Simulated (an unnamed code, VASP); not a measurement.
# What r²SCAN cost for WCu14

The system is a slab of composition WCu14. A relaxation of the atoms at the r²SCAN level (15 atoms, 9×9×1 k mesh) finished in 75 s in the unnamed code, on 4 threads of an AMD EPYC 9R45 (Zen 5).

Starting cell: 15 atoms, edges of 4.383, 4.383 and 20.265 Å, angles of 90°, 90° and 120°. Relaxation of the atoms, run with the unnamed code. Further output: fields on a grid. Settings: plane waves to 500 eV with PAW (an earlier set); a 9×9×1 k mesh; no spin polarisation. r²SCAN took 75 s on 4 threads of an AMD EPYC 9R45 (Zen 5). Result: no gap.

Another structure of this composition, at the start: 15 atoms, edges of 4.445, 4.445 and 20.381 Å, angles of 90°, 90° and 120°. Relaxation of the atoms, computed with VASP 6.6.1. Settings: plane waves to 520 eV with PAW (Cu, W_sv); a 9×9×1 k mesh; no spin polarisation; PBE. Result: no gap.

The r²SCAN run was launched with `dft run input.yaml --threads 4 --pin off --max-ram 10240MiB --backend cpu --events-out ev --progress --plain --runs-dir out`.

Each time is the wall time of a single run on a host shared with other jobs, which makes it rough. The times of the unnamed code are those of a development build of December 2026. Results belong to these settings; their convergence is not shown here.
